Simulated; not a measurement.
How long does RPA@PBE take for C20H4CoF8N4?

C20H4CoF8N4 has 37 atoms, and is taken here as neutral and with spin multiplicity 4, which need not be its ground state. A run at the RPA@PBE/def2-SVP level (499 basis functions) finished in 13 s, on one NVIDIA H100 GPU and 2 threads of an AMD EPYC 7R13 (Zen 3), building on an earlier run. Every run below took under a minute.

Neighbour distances include: Co–N 2.04 Å, C–F 1.33 Å, C–N 1.38 Å, C–C 1.38 to 1.45 Å. Single points, run with an electronic-structure code. Settings: unrestricted; no search from other starts. Each run used one NVIDIA H100 GPU and 2 threads of an AMD EPYC 7R13 (Zen 3).

Method      Basis                     Energy (hartree)  Correlation energy (hartree)  Wall time  Notes
PBE-D4      def2-SVP (499 functions)  −3161.56541       –                             10 s       density fitting; started from an earlier run
r²SCAN-D4   def2-SVP (499 functions)  −3162.75800       –                             19 s       density fitting; started from an earlier run
HF          6-31G (323 functions)     −3153.60564       –                             14 s
BHLYP-D4    def2-SVP (499 functions)  −3162.72255       –                             23 s       density fitting; started from an earlier run
PBE0-D4     def2-SVP (499 functions)  −3161.57029       –                             15 s       density fitting; started from an earlier run
r²SCANh-D4  def2-SVP (499 functions)  −3162.63546       –                             17 s       density fitting; started from an earlier run
B2PLYP      def2-SVP (499 functions)  −3161.73043       –                             22 s       37 frozen orbitals; density fitting; started from an earlier run
MP2         def2-SVP (499 functions)  −3157.65428       −4.81207                      26 s       37 frozen orbitals; started from an earlier run
RPA@PBE     def2-SVP (499 functions)  −3159.79585       −7.36897                      13 s       37 frozen orbitals; started from an earlier run

No ratio to PBE-D4/def2-SVP is drawn for the higher levels, because of different settings or a start from an earlier run. ⟨S²⟩ of the unrestricted determinant reaches 5.87, against 3.75 for a pure spin state.

The RPA@PBE/def2-SVP run was launched with:
    dft run in.yaml --threads 2 --pin off --events-out ev --progress --plain --max-ram 22528MiB --backend cuda --devices 0, --max-vram 18GiB

Each time is the wall time of a single run on a host shared with other jobs, which makes it rough. Other jobs may have used the GPU too. The program was a development build of December 2026, and later builds may differ in speed. Results belong to these settings; their convergence is not shown here.
